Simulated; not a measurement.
# C3H5CuN2O at 4 levels of theory: results, times and hardware

C3H5CuN2O has 12 atoms, and is taken here with a charge of +1 and with spin multiplicity 2. A run at the CCSD(T)/def2-SVP level (140 basis functions) took 85 s, on 4 threads of an Intel Xeon Platinum 8223CL, building on an earlier run. Every run below took under five minutes.

Neighbour distances include: Cu–O 1.77 Å, Cu–C 1.84 Å, C–N 1.37 to 1.38 Å, C–C 1.36 Å. Single points, run with an electronic-structure code. Settings: unrestricted; no search from other starts. Each run used 4 threads of an Intel Xeon Platinum 8223CL.

| Method | Basis | Energy (hartree) | Correlation energy (hartree) | Wall time | Notes |
| --- | --- | --- | --- | --- | --- |
| PBE-D4 | def2-TZVP (261 functions) | −1941.88395 | – | 5.5 s | started from an earlier run |
| PBE0-D4 | def2-TZVP (261 functions) | −1941.86991 | – | 24 s |  |
| r²SCAN0-D4 | def2-TZVP (261 functions) | −1942.17884 | – | 32 s | started from an earlier run |
| CCSD(T) | def2-SVP (140 functions) | −1939.75910 | −1.25146 | 85 s | 15 frozen orbitals; started from an earlier run |

No ratio to PBE-D4/def2-TZVP is drawn for PBE0-D4/def2-TZVP, r²SCAN0-D4/def2-TZVP or CCSD(T)/def2-SVP, because of different settings or a start from an earlier run. The T1 diagnostic reaches 0.048, so coupled cluster is less dependable here than usual.

The CCSD(T)/def2-SVP run was launched with `dft run in.yaml --threads 4 --pin off --events-out ev --progress --plain --max-ram 8704MiB`.

Times are wall-clock times, each measured once on a host shared with other jobs, which makes it rough. The program was a development build of December 2026, and later builds may differ in speed. Results belong to these settings; their convergence is not shown here.
